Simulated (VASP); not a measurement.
# What LDA and r²SCAN cost for B9N9H

The system is a slab of composition B9N9H. A run at the r²SCAN level (19 atoms, 2×2×1 k mesh) needed 15 min in VASP, with 1 MPI rank on an Intel Xeon Platinum 8488C (Sapphire Rapids).

Starting cell: 19 atoms, edges of 7.530, 7.530 and 13.000 Å, angles of 90°, 90° and 120°. Relaxation of the atoms, run with VASP 6.6.1. Further output: populations. Settings: plane waves to 520 eV with PAW (B, H, N); a 2×2×1 k mesh; spin-polarised. LDA took 98 min with 1 MPI rank on an Intel Xeon. Result: gap 0.55 eV, net moment 1.00 μB.

Another structure of this composition: 19 atoms, edges of 7.530, 7.530 and 11.000 Å, angles of 90°, 90° and 120°. Single point with forces, stress and populations, run with VASP 6.6.1. Settings: plane waves to 520 eV with PAW (B, H, N); a 2×2×1 k mesh; spin-polarised. r²SCAN took 15 min with 1 MPI rank on an Intel Xeon Platinum 8488C (Sapphire Rapids). Result: gap 1.74 eV, largest force 0.018 eV/Å, net moment 1.00 μB.

The time of r²SCAN includes a first step with PBE, which took 4.7 min. A busy host probably lengthened the run of r²SCAN.

Each step of the r²SCAN run was launched with `mpirun -np 1 vasp_std > vasp.out`.

Times are wall-clock times, each measured once on a shared host, where other jobs can slow it. Gaps lie between the cell's highest filled and lowest empty level on the k mesh. The results hold for the settings shown, and need not be converged.
